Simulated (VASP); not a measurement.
# How long does HSE06 take for B2BiN?

The system is a crystal of composition B2BiN. A run at the HSE06 level (4 atoms, 5×5×5 k mesh) finished in 30 min in VASP, with 1 MPI rank on an Intel Xeon.

Cell: 4 atoms, space group P-4m2, edges of 2.828, 2.828 and 6.526 Å, angles of 90°, 13.05 Å³ per atom. Single points with forces and stress, computed with VASP 6.6.1. Settings: plane waves to 520 eV with PAW (B, Bi_d, N); no spin polarisation.
- PBE (8×8×4 mesh): 25 s with 1 MPI rank on an Intel Xeon Platinum 8375C (Ice Lake); no gap, pressure 1.3 GPa, largest force 0.013 eV/Å
- r²SCAN (6×6×4 mesh; also fields on a grid): 95 s with 1 MPI rank on an Intel Xeon Platinum 8488C (Sapphire Rapids); no gap, pressure 1.3 GPa, largest force 0.253 eV/Å
- HSE06 (5×5×5 mesh): 30 min with 1 MPI rank on an Intel Xeon; no gap, pressure −2.3 GPa, largest force 0.111 eV/Å

No ratio to PBE is drawn for r²SCAN or HSE06, since the runs differ in hardware and settings. The times of r²SCAN and HSE06 include a first step with PBE, which took 27 s and 10 s.

Starting cell: 4 atoms, space group P-4m2, edges of 2.843, 2.843 and 6.493 Å, angles of 90°, 13.12 Å³ per atom. Relaxation of cell and atoms, computed with VASP 6.6.1. Settings: plane waves to 600 eV with PAW (B, Bi_d, N); an 8×8×4 k mesh; no spin polarisation. r²SCAN took 4.4 min with 1 MPI rank on an Intel Xeon 6975P-C (Granite Rapids). Result: relaxed volume 13.07 Å³/atom, no gap.

The time of r²SCAN includes a first step with PBE, which took 20 s. A busy host probably lengthened the run of r²SCAN.

Each step of the HSE06 run was launched with `mpirun -np 1 vasp_std > vasp.out`.

Times are wall-clock times, each measured once on a host shared with other jobs, which makes it rough. The results hold for the settings shown, and need not be converged.
